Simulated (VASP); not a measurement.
# What PBE and r²SCAN cost for B27SnAs26

The system is a supercell of composition B27SnAs26 with a charge of −1 per cell. A run at the r²SCAN level (54 atoms, 2×2×2 k mesh) took 34 min in VASP, with 1 MPI rank on an AMD EPYC (Zen 5).

Cell: 54 atoms, edges of 10.134 Å, angles of 60°, 13.63 Å³ per atom. Single points with forces and stress, computed with VASP 6.6.1. Settings: a 2×2×2 k mesh; no spin polarisation.

| Method | Basis | Largest force (eV/Å) | Wall time | Hardware | Notes |
| --- | --- | --- | --- | --- | --- |
| PBE | PAW (As, B, Sn_d), 520 eV | 0.051 | 14 min | 1 MPI rank, Intel Xeon |  |
| r²SCAN | PAW (As, B, Sn_d), 460 eV | 0.061 | 34 min | 1 MPI rank, AMD EPYC (Zen 5) | also field gradients |

No ratio is drawn from the two times, since the runs differ in hardware and settings. The time of r²SCAN includes a first step with PBE, which took 8.1 min.

Each step of the r²SCAN run was launched with `mpirun -np 1 vasp_std > vasp.out`.

Each time is the wall time of a single run on a shared host, where other jobs can slow it. Results belong to these settings; their convergence is not shown here.
